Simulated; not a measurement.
# SnNH4: results and run times by method

SnNH4 (SMILES [NH][SnH3]) has 6 atoms, and is taken here as neutral and with spin multiplicity 2. A run at the CCSD(T)/def2-TZVPP level (137 basis functions) took 76 s, on 2 threads of an Arm Neoverse V2. Every run below took under five minutes.

Neighbour distances: Sn–N 2.07 Å, Sn–H 1.70 to 1.71 Å, N–H 1.03 Å. Single points, computed with an electronic-structure code. Settings: def2-TZVPP (137 functions); unrestricted; core potential. Each one ran with 2 threads of an Arm Neoverse V2.

| Method | Energy (hartree) | Correlation energy (hartree) | Wall time | Notes |
| --- | --- | --- | --- | --- |
| PBE-D4 | −271.30604 | – | 2.6 s |  |
| r²SCAN-D4 | −271.43327 | – | 6.0 s |  |
| B3LYP-D4 | −271.46728 | – | 3.0 s |  |
| PBE0-D4 | −271.32213 | – | 3.0 s |  |
| ωB97M-V | −271.29841 | – | 13 s |  |
| CCSD(T) | −270.63184 | −0.55156 | 76 s | 5 frozen orbitals |

No ratio to PBE-D4 is drawn for the higher levels, because of different settings or searches for a lower state.

Another geometry was used too. Neighbour distances: Sn–N 2.09 Å, Sn–H 1.71 to 1.72 Å, N–H 1.04 Å. Single points, computed with an electronic-structure code. Settings: def2-SVP (60 functions); unrestricted; core potential. Hardware for each run: 1 thread of an Arm Neoverse V1.

| Method | Energy (hartree) | Correlation energy (hartree) | Wall time | Notes |
| --- | --- | --- | --- | --- |
| PBE | −271.21866 | – | 1.7 s |  |
| HF | −269.99530 | – | 1.1 s |  |
| MP2 | −270.25159 | −0.25629 | 1.1 s | 5 frozen orbitals |

No ratio to PBE is drawn for MP2, because of searches for a lower state.

The CCSD(T)/def2-TZVPP run was launched with `dft run in.yaml --threads 2 --pin off --events-out ev --progress --plain --max-ram 4352MiB`.

Times are wall-clock times, each measured once on a shared host, where other jobs can slow it. The program was a development build of December 2026, and later builds may differ in speed. Unless noted, its times include a search for a lower state from other starts. The results hold for the settings shown, and need not be converged.
